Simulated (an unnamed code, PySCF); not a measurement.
# C2H2F3: results and run times by method

C2H2F3 (SMILES FC[C](F)F) has 7 atoms, and is taken here as neutral and with spin multiplicity 2. A run at the MP2/def2-TZVPP level (183 basis functions) needed 7.8 s in the unnamed code, on 1 thread of an Intel Xeon Platinum 8259CL (Cascade Lake).

Neighbour distances: C–F 1.34 to 1.41 Å, C–C 1.49 Å, C–H 1.11 Å. Single points, computed with the unnamed code. Settings: unrestricted. Each one ran with 1 thread of an Intel Xeon Platinum 8259CL (Cascade Lake).

| Method | Basis | Energy (hartree) | Correlation energy (hartree) | Wall time | Notes |
| --- | --- | --- | --- | --- | --- |
| MP2 | def2-TZVPP (183 functions) | −376.36104 | −1.04382 | 7.8 s | 5 frozen orbitals |
| CCSD(T) | def2-SVP (80 functions) | −375.68976 | −0.83959 | 27 s | 5 frozen orbitals |

No ratio is drawn from the two times, since the runs differ in settings.

Another geometry was used too. Neighbour distances: C–F 1.32 to 1.36 Å, C–C 1.49 Å, C–H 1.10 to 1.11 Å. Single points, run with PySCF 2.14.0 (with in-house routines). Settings: unrestricted; density fitting. Each one ran with 1 thread of an Arm Neoverse V1.

| Method | Basis | Energy (hartree) | Dipole (D) |
| --- | --- | --- | --- |
| TPSS-D3(BJ) | def2-TZVPD (212 functions) | −377.07437 | 1.60 |
| M06-2X | cc-pVTZ (178 functions) | −376.88410 | 1.66 |

The MP2/def2-TZVPP run was launched with `dft run input.yaml --threads 1 --pin off --max-ram 2610MiB --events-out events.jsonl --progress --plain --runs-dir runs`.

Each time is the wall time of a single run on a host shared with other jobs, which makes it rough. The times of the unnamed code are those of a development build of December 2026. Unless noted, its times include a search for a lower state from other starts. Results belong to these settings; their convergence is not shown here.
